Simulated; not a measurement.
# TlSbSe2: results and run times by method

The system is a crystal of composition TlSbSe2. A run at the HSE06 level (4 atoms, 4×4×4 k mesh) finished in 71 s, on 4 threads of an Arm Neoverse V2.

Cell: 4 atoms, space group Amm2, edges of 4.129, 7.621 and 7.621 Å, angles of 31.6°, 90° and 90°, 31.38 Å³ per atom. Single points with forces, stress and populations, run with an electronic-structure code. Settings: plane waves to 420 eV with PAW; a 4×4×4 k mesh; no spin polarisation. Each run used 4 threads of an Arm Neoverse V2.

| Method | Gap (eV) | Pressure (GPa) | Largest force (eV/Å) | Wall time | Notes |
| --- | --- | --- | --- | --- | --- |
| PBE | 0.02 | 0.1 | 0.056 | 2.5 s | also fields on a grid |
| HF | 4.25 | 2.9 | 1.274 | 1.9 min | also DOS |
| CAM-B3LYP | 2.17 | 0.0 | 0.691 | 92 s | also DOS |
| HSE06 | 0.20 | −1.1 | 0.408 | 71 s | also DOS |

At the same numerical settings on the same kind of machine, HSE06 took about 0.63 times as long as HF. A ratio under one can come from fewer iterations or a quieter host. The gap is 0.18 eV wider with HSE06 than with PBE.

The starting cell is the same as above. Relaxations at fixed volume, computed with an electronic-structure code. Settings: a 6×6×6 k mesh; no spin polarisation. Each run used 4 threads of an Arm Neoverse V1.

| Method | Basis | Gap (eV) | Wall time |
| --- | --- | --- | --- |
| PBE-D3(BJ) | PAW, 420 eV | 0.05 | 20 s |
| r²SCAN-D3(BJ)-ATM | PAW, 500 eV | 0.10 | 50 s |

No ratio is drawn from the two times, since the runs differ in settings.

The HSE06 run was launched with `dft run input.yaml --threads 4 --pin off --max-ram 8192MiB --backend cpu --events-out ev --progress --plain --runs-dir out`.

Times are wall-clock times, each measured once on a host shared with other jobs, which makes it rough. The times of the program are those of a development build of December 2026. Gaps are read on the k mesh, which can miss the band edges. The results hold for the settings shown, and need not be converged.
